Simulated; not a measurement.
# What PBE and CCSD(T) cost for C6H3In

C6H3In has 10 atoms, and is taken here with a charge of +1 and with spin multiplicity 2. A run at the CCSD(T)/def2-TZVPP level (278 basis functions) finished in 43 s, on one NVIDIA H100 GPU and 2 threads of an AMD EPYC 7R13 (Zen 3).

Neighbour distances: In–C 2.07 Å, C–C 1.21 Å, C–H 1.07 Å. Single points, computed with an electronic-structure code. Settings: unrestricted; core potential. Each one ran with one NVIDIA H100 GPU and 2 threads of an AMD EPYC 7R13 (Zen 3).

| Method | Basis | Energy (hartree) | Correlation energy (hartree) | Wall time | Notes |
| --- | --- | --- | --- | --- | --- |
| PBE-D4 | def2-TZVPP (278 functions) | −419.80817 | – | 25 s |  |
| r²SCAN-D4 | def2-TZVPP (278 functions) | −420.02945 | – | 25 s |  |
| B3LYP-D4 | def2-TZVPP (278 functions) | −420.17812 | – | 26 s |  |
| PBE0-D4 | def2-TZVPP (278 functions) | −419.79919 | – | 41 s |  |
| ωB97M-V | def2-TZVPP (278 functions) | −419.94174 | – | 18 s |  |
| B2PLYP | def2-TZVPP (278 functions) | −419.66472 | – | 36 s | 10 frozen orbitals |
| MP2 | def2-QZVPP (514 functions) | −419.08519 | −1.33914 | 48 s | 10 frozen orbitals |
| CCSD(T) | def2-TZVPP (278 functions) | −418.91810 | −1.18242 | 43 s | 10 frozen orbitals |

No ratio to PBE-D4/def2-TZVPP is drawn for the higher levels, because of different settings or searches for a lower state.

The CCSD(T)/def2-TZVPP run was launched with `dft run in.yaml --threads 2 --pin off --events-out ev --progress --plain --max-ram 32768MiB --backend cuda --devices 0, --max-vram 18GiB`.

Each time is the wall time of a single run on a host shared with other jobs, which makes it rough. Other jobs may have used the GPU too. The times of the program are those of a development build of December 2026. Unless noted, its times include a search for a lower state from other starts. Results belong to these settings; their convergence is not shown here.
